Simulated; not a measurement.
# The cost of calculations on MgBH2OF

MgBH2OF has 6 atoms, and is taken here as neutral and with spin multiplicity 1. A run at the r²SCAN-D4/def2-SVP level (70 basis functions) finished in 1.7 s, on 2 threads of an Intel Xeon at 2.5 GHz (Skylake/Cascade Lake).

Neighbour distances: Mg–F 1.70 Å, Mg–B 2.01 Å, B–O 1.19 Å. No bond of normal length joins MgBOF, H and H, which come within 0.83 Å. Single points, run with an electronic-structure code. Hardware for each run: 2 threads of an Intel Xeon at 2.5 GHz (Skylake/Cascade Lake).
- r²SCAN-D4 (def2-SVP, 70 functions; no search from other starts): 1.7 s; energy −400.91198 hartree
- HF (STO-3G, 26 functions): 0.25 s; energy −394.56390 hartree

No cost ratio is given, since the runs differ in settings.

The r²SCAN-D4/def2-SVP run was launched with `dft run input.yaml --threads 2 --pin off --max-ram 4350MiB --events-out events.jsonl --progress --plain --runs-dir runs`.

Times are wall-clock times, each measured once on a shared host, where other jobs can slow it. The program was a development build of December 2026, and later builds may differ in speed. Unless noted, its times include a search for a lower state from other starts. The results hold for the settings shown, and need not be converged.
